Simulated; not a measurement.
# The cost of calculations on C10H9BrFe

C10H9BrFe has 21 atoms, and is taken here as neutral and with spin multiplicity 1. A geometry optimisation at the PBE0-D4/def2-TZVP level (457 basis functions) finished in 2.4 min, on 8 threads of an Arm Neoverse V2. Every run below took under five minutes.

Neighbour distances at the start: C–Br 1.90 Å, Fe–C 2.00 to 2.04 Å, C–C 1.44 Å, C–H 1.10 Å. Geometry optimisation, computed with an electronic-structure code. Settings: def2-TZVP (457 functions). PBE0-D4 took 2.4 min on 8 threads of an Arm Neoverse V2. Result: energy −4223.56046 hartree, dipole 1.77 D.

Neighbour distances at the start: C–Br 1.89 Å, Fe–C 2.09 to 2.13 Å, C–C 1.41 to 1.42 Å, C–H 1.08 Å. Geometry optimisation, computed with an electronic-structure code. Settings: def2-SVP (248 functions). PBE-D4 took 28 s on 8 threads of an Arm Neoverse V2. Result: energy −4222.58435 hartree, dipole 1.58 D.

The PBE0-D4/def2-TZVP run was launched with `dft run input.yaml --threads 8 --pin off --max-ram 22528MiB --backend cpu --events-out ev --progress --plain --runs-dir out`.

Times are wall-clock times, each measured once on a shared host, where other jobs can slow it. The program was a development build of December 2026, and later builds may differ in speed. Unless noted, its times include a search for a lower state from other starts. Results belong to these settings; their convergence is not shown here.
